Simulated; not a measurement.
# Timings for C2H7ClO2Si2: PBE, CCSD(T) and more

C2H7ClO2Si2 (SMILES O[SiH](O)C=C[SiH2]Cl) has 14 atoms, and is taken here as neutral and with spin multiplicity 1. A run at the CCSD(T)/def2-TZVPP level (348 basis functions) needed 10 s, on one NVIDIA H100 GPU and 2 threads of an AMD EPYC 7R13 (Zen 3). Every run below took under a minute.

Neighbour distances include: Si–Cl 2.08 Å, Si–O 1.64 Å, Si–C 1.86 Å, C–C 1.34 Å. Single points, run with an electronic-structure code. Hardware for each run: one NVIDIA H100 GPU and 2 threads of an AMD EPYC 7R13 (Zen 3).

| Method | Basis | Energy (hartree) | Correlation energy (hartree) | HOMO–LUMO gap (eV) | Dipole (D) | Wall time | Notes |
| --- | --- | --- | --- | --- | --- | --- | --- |
| PBE-D4 | def2-TZVPP (348 functions) | −1269.58161 | – | 4.34 | 0.64 | 4.9 s | also forces |
| r²SCAN-D4 | def2-TZVPP (348 functions) | −1270.13064 | – | 4.83 | 0.65 | 6.0 s | also forces |
| B3LYP-D4 | def2-TZVPP (348 functions) | −1270.41347 | – | 6.27 | 0.62 | 5.5 s | also forces |
| PBE0-D4 | def2-TZVPP (348 functions) | −1269.68613 | – | 6.63 | – | 3.4 s |  |
| ωB97X-V | def2-TZVPP (348 functions) | −1270.09695 | – | 11.16 | – | 6.0 s |  |
| B2PLYP | def2-TZVPP (348 functions) | −1269.79288 | – | – | – | 4.1 s | 19 frozen orbitals |
| MP2 | def2-QZVPP (648 functions) | −1268.55496 | −1.32688 | – | – | 5.5 s | 19 frozen orbitals |
| CCSD(T) | def2-TZVPP (348 functions) | −1268.52435 | −1.33816 | – | – | 10 s | 19 frozen orbitals |

No ratio to PBE-D4/def2-TZVPP is drawn for the higher levels, because of different settings or a GPU on a shared host.

The CCSD(T)/def2-TZVPP run was launched with `dft run in.yaml --threads 2 --pin off --events-out ev --progress --plain --max-ram 22528MiB --backend cuda --devices 0, --max-vram 18GiB`.

Each time is the wall time of a single run on a host shared with other jobs, which makes it rough. Other jobs may have used the GPU too. The program was a development build of December 2026, and later builds may differ in speed. Unless noted, its times include a search for a lower state from other starts. Results belong to these settings; their convergence is not shown here.
